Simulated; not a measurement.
# C6H5NO at 3 levels of theory: results, times and hardware

C6H5NO (SMILES C#Cc1c[nH]cc1O) has 13 atoms, and is taken here as neutral and with spin multiplicity 1. A run at the CCSD(T)/def2-SVP level (137 basis functions) needed 78 s, on 2 threads of an Intel Xeon at 2.5 GHz (Skylake/Cascade Lake). Every run below took under five minutes.

Neighbour distances include: C–O 1.35 Å, C–N 1.35 to 1.38 Å, C–C 1.21 to 1.43 Å, O–H 0.96 Å. Single points, computed with an electronic-structure code. Each run used 2 threads of an Intel Xeon at 2.5 GHz (Skylake/Cascade Lake).

| Method | Basis | Energy (hartree) | Correlation energy (hartree) | Wall time | Notes |
| --- | --- | --- | --- | --- | --- |
| MP2 | def2-TZVPP (318 functions) | −360.84569 | −1.36830 | 35 s | 8 frozen orbitals |
| CCSD(T) | def2-SVP (137 functions) | −360.26717 | −1.19730 | 78 s | 8 frozen orbitals |

No ratio is drawn from the two times, since the runs differ in settings.

Another geometry was used too. Neighbour distances include: C–O 1.36 Å, C–N 1.35 to 1.37 Å, C–C 1.20 to 1.42 Å, O–H 0.96 Å. Single point, run with an electronic-structure code. Settings: def2-SVP (137 functions); no search from other starts. r²SCAN-D4 took 5.7 s on 2 threads of an Intel Xeon at 2.5 GHz (Skylake/Cascade Lake). Result: energy −361.06630 hartree, HOMO–LUMO gap 4.71 eV.

The CCSD(T)/def2-SVP run was launched with `dft run input.yaml --threads 2 --pin off --max-ram 5220MiB --events-out events.jsonl --progress --plain --runs-dir runs`.

Each time is the wall time of a single run on a shared host, where other jobs can slow it. The program was a development build of December 2026, and later builds may differ in speed. Unless noted, its times include a search for a lower state from other starts. Results belong to these settings; their convergence is not shown here.
